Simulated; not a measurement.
# How long does CCSD(T) take for SiHSO?

SiHSO (SMILES O=[SiH][S-]) has 4 atoms, and is taken here with a charge of −1 and with spin multiplicity 1. A run at the CCSD(T)/def2-TZVPPD level (156 basis functions) needed 30 s, on 1 thread of an Arm Neoverse V1. Every run below took under a minute.

Neighbour distances: Si–S 2.01 Å, Si–O 1.56 Å, Si–H 1.51 Å. Single points, computed with an electronic-structure code. Hardware for each run: 1 thread of an Arm Neoverse V1.
- PBE0 (def2-TZVPD, 138 functions; also forces): 3.9 s; energy −763.35167 hartree, HOMO–LUMO gap 5.57 eV
- CCSD(T) (def2-TZVPPD, 156 functions; 11 frozen orbitals): 30 s; energy −762.65146 hartree, correlation energy −0.58430 hartree

No ratio is drawn from the two times, since the runs differ in settings.

Another geometry was used too. Neighbour distances: Si–S 2.02 Å, Si–O 1.53 Å, Si–H 1.48 Å. Single point, computed with an electronic-structure code. Settings: def2-SVPD (82 functions); no search from other starts. r²SCAN-D4 took 1.7 s on 1 thread of an Arm Neoverse V1. Result: energy −763.28191 hartree.

The CCSD(T)/def2-TZVPPD run was launched with `dft run input.yaml --threads 1 --pin off --max-ram 2610MiB --events-out events.jsonl --progress --plain --runs-dir runs`.

Times are wall-clock times, each measured once on a host shared with other jobs, which makes it rough. The program was a development build of December 2026, and later builds may differ in speed. Unless noted, its times include a search for a lower state from other starts. Results belong to these settings; their convergence is not shown here.
